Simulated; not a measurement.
# The cost of calculations on C2H7AlOS

C2H7AlOS (SMILES CS[CH](O)[AlH2]) has 12 atoms, and is taken here as neutral and with spin multiplicity 1. A geometry optimisation at the PBE0-D4/STO-3G level (40 basis functions) needed 60 s, on 1 thread of an Intel Xeon 6975P-C (Granite Rapids). Every run below took under five minutes.

Neighbour distances at the start include: C–S 1.80 to 1.83 Å, Al–C 2.02 Å, C–O 1.42 Å, Al–H 1.56 to 1.63 Å. Geometry optimisations, computed with an electronic-structure code.

| Method | Basis | Energy (hartree) | Dipole (D) | Wall time | Hardware |
| --- | --- | --- | --- | --- | --- |
| PBE-D4 | def2-SVP (113 functions) | −795.43186 | 2.95 | 25 s | 4 threads, Arm Neoverse V1 |
| PBE0-D4 | STO-3G (40 functions) | −786.55153 | 0.88 | 60 s | 1 thread, Intel Xeon 6975P-C (Granite Rapids) |

No ratio is drawn from the two times, since the runs differ in hardware and settings.

The PBE0-D4/STO-3G run was launched with `dft run input.yaml --threads 1 --pin off --max-ram 2048MiB --backend cpu --events-out ev --progress --plain --runs-dir out`.

Times are wall-clock times, each measured once on a host shared with other jobs, which makes it rough. The times of the program are those of a development build of December 2026. Unless noted, its times include a search for a lower state from other starts. The results hold for the settings shown, and need not be converged.
